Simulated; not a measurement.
What PBE and CCSD(T) cost for CH8GeO2Si

CH8GeO2Si (SMILES C[SiH](O)[GeH2][OH]) has 13 atoms, and is taken here as neutral and with spin multiplicity 1. A run at the CCSD(T)/def2-TZVPP level (295 basis functions) finished in 8.5 s, on one NVIDIA H100 GPU and 2 threads of an AMD EPYC 7R13 (Zen 3). Every run below took under ten seconds.

Neighbour distances include: Ge–Si 2.39 Å, Ge–O 1.80 Å, Si–O 1.66 Å, Si–C 1.87 Å. Single points, computed with an electronic-structure code. Hardware for each run: one NVIDIA H100 GPU and 2 threads of an AMD EPYC 7R13 (Zen 3).

Method     Basis                       Energy (hartree)  Correlation energy (hartree)  HOMO–LUMO gap (eV)  Dipole (D)  Wall time  Notes
PBE-D4     def2-TZVPP (295 functions)  −2559.35729       –                             4.77                2.51        8.5 s      also forces
r²SCAN-D4  def2-TZVPP (295 functions)  −2559.90719       –                             5.39                2.62        3.7 s      also forces
B3LYP-D4   def2-TZVPP (295 functions)  −2560.12961       –                             6.47                2.66        6.0 s      also forces
PBE0-D4    def2-TZVPP (295 functions)  −2559.45001       –                             6.91                –           6.5 s
ωB97X-V    def2-TZVPP (295 functions)  −2559.74134       –                             11.18               –           8.5 s
B2PLYP     def2-TZVPP (295 functions)  −2559.41214       –                             –                   –           9.5 s      17 frozen orbitals
MP2        def2-QZVPP (570 functions)  −2558.16064       −1.36909                      –                   –           7.5 s      17 frozen orbitals
CCSD(T)    def2-TZVPP (295 functions)  −2557.85281       −1.12202                      –                   –           8.5 s      17 frozen orbitals

No ratio to PBE-D4/def2-TZVPP is drawn for the higher levels, because of different settings or a GPU on a shared host.

The CCSD(T)/def2-TZVPP run was launched with:
    dft run in.yaml --threads 2 --pin off --events-out ev --progress --plain --max-ram 32768MiB --backend cuda --devices 0, --max-vram 18GiB

Each time is the wall time of a single run on a host shared with other jobs, which makes it rough. Other jobs may have used the GPU too. The program was a development build of December 2026, and later builds may differ in speed. Unless noted, its times include a search for a lower state from other starts. Results belong to these settings; their convergence is not shown here.
